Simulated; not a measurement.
C9H20: results and run times by method

C9H20 (SMILES CCCCCC(C)(C)C) has 29 atoms, and is taken here as neutral and with spin multiplicity 1. A run at the CCSD(T)/def2-TZVPP level (559 basis functions) finished in 2.1 min, on one NVIDIA H100 GPU and 5 threads of an AMD EPYC 7R13 (Zen 3). Every run below took under five minutes.

Neighbour distances: C–C 1.52 to 1.54 Å, C–H 1.09 to 1.10 Å. Single points, computed with an electronic-structure code. Each run used one NVIDIA H100 GPU and 5 threads of an AMD EPYC 7R13 (Zen 3).

Method     Basis                        Energy (hartree)  Correlation energy (hartree)  HOMO–LUMO gap (eV)  Dipole (D)  Wall time  Notes
LDA        def2-TZVPP (559 functions)   −351.75454        –                             7.13                –           12 s
BLYP-D4    def2-TZVPP (559 functions)   −354.96215        –                             7.22                –           14 s
B97M-V     def2-TZVPP (559 functions)   −355.16501        –                             7.77                –           13 s
r²SCAN-D4  def2-TZVPP (559 functions)   −354.92497        –                             8.18                0.10        17 s       also forces
HSE06-D4   def2-TZVPP (559 functions)   −354.69783        –                             8.62                –           16 s
PBE0-D4    def2-TZVPP (559 functions)   −354.72290        –                             9.39                –           13 s
ωB97X-V    def2-TZVPP (559 functions)   −355.05691        –                             13.58               –           13 s
B2PLYP     def2-TZVPP (559 functions)   −354.79352        –                             –                   –           16 s       9 frozen orbitals
MP2        def2-QZVPP (1113 functions)  −354.30892        −1.69791                      –                   –           38 s       9 frozen orbitals
RPA@PBE    def2-TZVPP (559 functions)   −355.21012        −2.69902                      –                   –           16 s       9 frozen orbitals
CCSD(T)    def2-TZVPP (559 functions)   −354.36121        −1.76681                      –                   –           2.1 min    9 frozen orbitals

No ratio to LDA/def2-TZVPP is drawn for the higher levels, because of different settings or a GPU on a shared host. A busy host probably lengthened several of these runs.

The CCSD(T)/def2-TZVPP run was launched with:
    dft run in.yaml --threads 5 --pin off --events-out ev --progress --plain --max-ram 66560MiB --backend cuda --devices 0, --max-vram 37GiB

Times are wall-clock times, each measured once on a host shared with other jobs, which makes it rough. Other jobs may have used the GPU too. The times of the program are those of a development build of December 2026. Unless noted, its times include a search for a lower state from other starts. The results hold for the settings shown, and need not be converged.
